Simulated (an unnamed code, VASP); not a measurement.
# The cost of calculations on CaTl2O4

The system is a crystal of composition CaTl2O4. A relaxation of cell and atoms at the r²SCAN+rVV10 level (7 atoms, 6×6×6 k mesh) needed 75 min in VASP, with 1 MPI rank on an Intel Xeon.

Starting cell: 7 atoms, space group I422, edges of 5.185 Å, angles of 108.6°, 108.6° and 111.1°, 15.32 Å³ per atom. Relaxation of cell and atoms, run with VASP 6.6.1. Settings: plane waves to 660 eV with PAW (Ca_sv, O, Tl_d); a 6×6×6 k mesh; no spin polarisation. r²SCAN+rVV10 took 75 min with 1 MPI rank on an Intel Xeon. Result: relaxed volume 15.18 Å³/atom, gap 0.75 eV.

The time of r²SCAN+rVV10 includes a first relaxation with PBE, which took 18 min.

Starting cell: 7 atoms, space group I422, edges of 5.488 Å, angles of 104°, 104° and 121.1°, 17.61 Å³ per atom. Relaxation of cell and atoms, computed with the unnamed code. Settings: plane waves to 420 eV with PAW; a 6×6×6 k mesh; no spin polarisation; PBEsol. Result: relaxed volume 15.32 Å³/atom, gap 0.46 eV.

Each step of the r²SCAN+rVV10 run was launched with `mpirun -np 1 vasp_std > vasp.out`.

Each time is the wall time of a single run on a host shared with other jobs, which makes it rough. Gaps are read on the k mesh, which can miss the band edges. Results belong to these settings; their convergence is not shown here.
